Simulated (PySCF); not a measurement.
# The cost of calculations on C2H6ClNSi

C2H6ClNSi (SMILES C=C[SiH](N)Cl) has 11 atoms, and is taken here as neutral and with spin multiplicity 1. A run at the PBE0/6-311G** level (142 basis functions) finished in 70 s in PySCF, on 1 thread of an Arm Neoverse V2.

Neighbour distances include: Si–Cl 2.08 Å, Si–N 1.70 Å, Si–C 1.85 Å, C–C 1.33 Å. Single points with forces, run with PySCF 2.14.0. Each run used 1 thread of an Arm Neoverse V2.

| Method | Basis | Energy (hartree) | HOMO–LUMO gap (eV) | Dipole (D) | Wall time | Notes |
| --- | --- | --- | --- | --- | --- | --- |
| PBE | def2-TZVP (203 functions) | −883.89469 | 4.74 | 1.87 | 3.5 min |  |
| HF | def2-SVP (108 functions) | −881.84668 | 13.95 | 1.88 | 8.7 s |  |
| B3LYP | 6-31G* (95 functions) | −884.32426 | 6.88 | 2.20 | 43 s | Cartesian functions |
| PBE0 | def2-SVP (108 functions) | −883.55998 | 7.21 | 1.94 | 42 s |  |
| PBE0 | 6-311G** (142 functions) | −883.94682 | 7.21 | 2.19 | 70 s |  |

On like hardware and at like settings, PBE0/def2-SVP took about 4.9 times as long as HF/def2-SVP. No ratio to HF/def2-SVP is drawn for B3LYP/6-31G* or PBE0/6-311G**, since the runs differ in settings.

The PBE0/6-311G** run was launched with `OMP_NUM_THREADS=1 python input.py`.

Each time is the wall time of a single run on a shared host, where other jobs can slow it. Results belong to these settings; their convergence is not shown here.
